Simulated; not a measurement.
The cost of calculations on CaIn2

The system is a crystal of composition CaIn2. A relaxation of cell and atoms at the r²SCAN level (6 atoms, 9×9×6 k mesh) needed 2.0 min, on 1 thread of an Arm Neoverse V1. Every run below took under five minutes.

Starting cell: 6 atoms, space group P6_3/mmc, edges of 4.903, 4.903 and 7.811 Å, angles of 90°, 90° and 120°, 27.11 Å³ per atom. Relaxations of cell and atoms, run with an electronic-structure code. Settings: no spin polarisation.

Method  Basis        k mesh   Relaxed volume (Å³/atom)  Gap (eV)  Wall time  Hardware
PBE     PAW, 420 eV  12×12×6  27.76                     none      1.8 min    1 thread, Arm Neoverse V2
r²SCAN  PAW, 500 eV  9×9×6    27.01                     none      2.0 min    1 thread, Arm Neoverse V1

No ratio is drawn from the two times, since the runs differ in hardware and settings.

The r²SCAN run was launched with:
    dft run input.yaml --threads 1 --pin off --max-ram 2560MiB --backend cpu --events-out ev --progress --plain --runs-dir out

Times are wall-clock times, each measured once on a host shared with other jobs, which makes it rough. The times of the program are those of a development build of December 2026. Results belong to these settings; their convergence is not shown here.
